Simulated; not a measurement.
# What HF and r²SCAN cost for C4H10OSSi

C4H10OSSi (SMILES [SiH3]C1COCC1S) has 17 atoms, and is taken here as neutral and with spin multiplicity 1. A run at the r²SCAN-D4/def2-SVP level (156 basis functions) finished in 7.2 s, on 2 threads of an Intel Xeon at 2.5 GHz (Skylake/Cascade Lake).

Neighbour distances include: C–S 1.83 Å, Si–C 1.91 Å, C–O 1.41 to 1.42 Å, C–C 1.53 to 1.54 Å. Single points, computed with an electronic-structure code. Each one ran with 2 threads of an Intel Xeon at 2.5 GHz (Skylake/Cascade Lake).

| Method | Basis | Energy (hartree) | HOMO–LUMO gap (eV) | Wall time | Notes |
| --- | --- | --- | --- | --- | --- |
| r²SCAN-D4 | def2-SVP (156 functions) | −920.75226 | 5.75 | 7.2 s | no search from other starts |
| HF | STO-3G (53 functions) | −908.09071 | – | 1.2 s |  |

No cost ratio is given, since the runs differ in settings.

The r²SCAN-D4/def2-SVP run was launched with `dft run input.yaml --threads 2 --pin off --max-ram 5220MiB --events-out events.jsonl --progress --plain --runs-dir runs`.

Times are wall-clock times, each measured once on a shared host, where other jobs can slow it. The times of the program are those of a development build of December 2026. Unless noted, its times include a search for a lower state from other starts. Results belong to these settings; their convergence is not shown here.
